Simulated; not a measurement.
# How long does HSE06 take for Zn3SbN3?

The system is a crystal of composition Zn3SbN3. A run at the HSE06 level (7 atoms, 4×4×4 k mesh) needed 2.1 min, on 4 threads of an Arm Neoverse V2. Every run below took under five minutes.

Cell: 7 atoms, space group Cm, edges of 4.716, 4.716 and 5.570 Å, angles of 114.5°, 114.5° and 88.1°, 14.45 Å³ per atom. Single points with forces, stress and bands on a path, computed with an electronic-structure code. Settings: no spin polarisation. Each one ran with 4 threads of an Arm Neoverse V2.

| Method | Basis | k mesh | Gap (eV) | Pressure (GPa) | Largest force (eV/Å) | Wall time |
| --- | --- | --- | --- | --- | --- | --- |
| PBE | PAW, 420 eV | 6×6×6 | 1.47 | 4.0 | 0.420 | 10 s |
| r²SCAN | PAW, 500 eV | 6×6×6 | 1.77 | 0.0 | 0.001 | 20 s |
| HSE06 | PAW, 420 eV | 4×4×4 | 2.41 | 0.5 | 0.451 | 2.1 min |
| PBE0 | PAW, 420 eV | 4×4×4 | 3.09 | 0.4 | 0.469 | 1.9 min |

No ratio to PBE is drawn for r²SCAN, HSE06 or PBE0, since the runs differ in settings.

Starting cell: 7 atoms, space group Cm, edges of 4.772, 4.772 and 5.655 Å, angles of 114.6°, 114.6° and 88°, 15.00 Å³ per atom. Relaxation of cell and atoms, run with an electronic-structure code. Settings: plane waves to 500 eV with PAW; a 6×6×6 k mesh; no spin polarisation. r²SCAN took 82 s on 4 threads of an Arm Neoverse V2. Result: relaxed volume 14.45 Å³/atom, gap 1.77 eV.

The HSE06 run was launched with `dft run input.yaml --threads 4 --pin off --max-ram 5529MiB --backend cpu --events-out ev --progress --plain --runs-dir out`.

Each time is the wall time of a single run on a shared host, where other jobs can slow it. The times of the program are those of a development build of December 2026. Gaps are read on the k mesh, which can miss the band edges. Results belong to these settings; their convergence is not shown here.
